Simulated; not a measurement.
# What PBE0 and CCSD(T) cost for CHAuFI

CHAuFI (SMILES F[CH](I)[Au]) has 5 atoms, and is taken here as neutral and with spin multiplicity 1. A run at the CCSD(T)/def2-TZVP level (158 basis functions) needed 2.4 min, on 2 threads of an Arm Neoverse V1. Every run below took under five minutes.

Neighbour distances: Au–C 1.99 Å, C–I 2.19 Å, C–F 1.34 Å, C–H 1.10 Å. Single points, run with an electronic-structure code. Settings: core potential. Hardware for each run: 2 threads of an Arm Neoverse V1.
- PBE0 (def2-TZVPD, 188 functions; also forces): 6.9 s; energy −571.89774 hartree, HOMO–LUMO gap 4.12 eV, dipole 2.12 D
- CCSD(T) (def2-TZVP, 158 functions; 6 frozen orbitals): 2.4 min; energy −570.68638 hartree, correlation energy −1.33396 hartree

No ratio is drawn from the two times, since the runs differ in settings.

The CCSD(T)/def2-TZVP run was launched with `dft run input.yaml --threads 2 --pin off --max-ram 4350MiB --events-out events.jsonl --progress --plain --runs-dir runs`.

Each time is the wall time of a single run on a host shared with other jobs, which makes it rough. The program was a development build of December 2026, and later builds may differ in speed. Unless noted, its times include a search for a lower state from other starts. Results belong to these settings; their convergence is not shown here.
